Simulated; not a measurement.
# Ga2AlH at 11 levels of theory: results, times and hardware

Ga2AlH has 4 atoms, and is taken here with a charge of +1 and with spin multiplicity 2. A run at the CCSDT(Q)/cc-pVDZ level (77 basis functions) took 13 s, on one NVIDIA H100 GPU and 2 threads of an AMD EPYC 7R13 (Zen 3). Every run below took under five minutes.

Neighbour distances: Ga–Ga 2.70 Å, Ga–Al 2.70 Å, Ga–H 1.62 Å. Single points, run with an electronic-structure code. Settings: cc-pVDZ (77 functions); unrestricted.

| Method | Energy (hartree) | Correlation energy (hartree) | Wall time | Hardware | Notes |
| --- | --- | --- | --- | --- | --- |
| LDA | −4085.27020 | – | 6.0 s | 1 thread, AMD EPYC 7R13 (Zen 3) |  |
| PBE | −4091.67576 | – | 12 s | 1 thread, AMD EPYC 7R13 (Zen 3) |  |
| r²SCAN | −4092.32578 | – | 24 s | 1 thread, AMD EPYC 7R13 (Zen 3) | also forces |
| HF | −4088.69075 | – | 17 s | 1 thread, AMD EPYC 7R13 (Zen 3) |  |
| B3LYP | −4092.52048 | – | 12 s | 1 thread, AMD EPYC 7R13 (Zen 3) |  |
| PBE0 | −4091.77158 | – | 8.0 s | 1 thread, AMD EPYC 7R13 (Zen 3) | also forces |
| ωB97M-V | −4092.17341 | – | 28 s | 1 thread, AMD EPYC 7R13 (Zen 3) | also forces |
| B2PLYP | −4091.44198 | – | 9.5 s | 1 thread, AMD EPYC 7R13 (Zen 3) | 33 frozen orbitals |
| RPA@PBE | −4088.93070 | −0.28687 | 20 s | 1 thread, AMD EPYC 7R13 (Zen 3) | 33 frozen orbitals |
| CCSD(T) | −4088.85701 | −0.16626 | 82 s | 1 thread, AMD EPYC 7R13 (Zen 3) | 33 frozen orbitals; also forces |
| CCSDT(Q) | −4088.85890 | −0.16815 | 13 s | 1 × NVIDIA H100 + 2 threads, AMD EPYC 7R13 (Zen 3) | 33 frozen orbitals |

No ratio to PBE is drawn for the higher levels, because of different hardware or settings or searches for a lower state. ⟨S²⟩ of the unrestricted determinant reaches 0.92, against 0.75 for a pure spin state. CCSDT(Q) lies 1.89 millihartree below CCSD(T). A busy host probably lengthened the run of CCSDT(Q).

The CCSDT(Q) run was launched with `dft run in.yaml --threads 2 --pin off --events-out ev --progress --plain --max-ram 24576MiB --backend cuda --devices 0, --max-vram 18GiB`.

Times are wall-clock times, each measured once on a shared host, where other jobs can slow it. Other jobs may have used the GPU too. The program was a development build of December 2026, and later builds may differ in speed. Unless noted, its times include a search for a lower state from other starts. The results hold for the settings shown, and need not be converged.
